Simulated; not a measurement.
# CH7BO2Si: results and run times by method

CH7BO2Si has 12 atoms, and is taken here with a charge of +1 and with spin multiplicity 2. A run at the B97/def2-TZVP level (203 basis functions) took 22 s, on 4 threads of an Arm Neoverse V1.

Neighbour distances include: Si–O 1.63 to 1.64 Å, C–O 1.41 Å, B–C 1.55 Å, Si–H 1.47 to 1.49 Å. Single point with forces, run with an electronic-structure code. Settings: x2c-TZVPPall (264 functions); unrestricted. HF took 65 s on 4 threads of an Arm Neoverse V1. Result: energy −505.82721 hartree.

Another geometry was used too. Neighbour distances include: Si–O 1.57 to 1.75 Å, C–O 1.47 Å, B–C 1.42 Å, Si–H 1.32 to 1.49 Å. The geometry need not be a minimum. Single point with forces, run with an electronic-structure code. Settings: def2-TZVP (203 functions); unrestricted. B97 took 22 s on 4 threads of an Arm Neoverse V1. Result: energy −506.70537 hartree.

The B97/def2-TZVP run was launched with `dft run in.yaml --threads 4 --pin off --events-out ev --progress --plain --max-ram 10444MiB`.

Each time is the wall time of a single run on a shared host, where other jobs can slow it. The program was a development build of December 2026, and later builds may differ in speed. Unless noted, its times include a search for a lower state from other starts. Results belong to these settings; their convergence is not shown here.
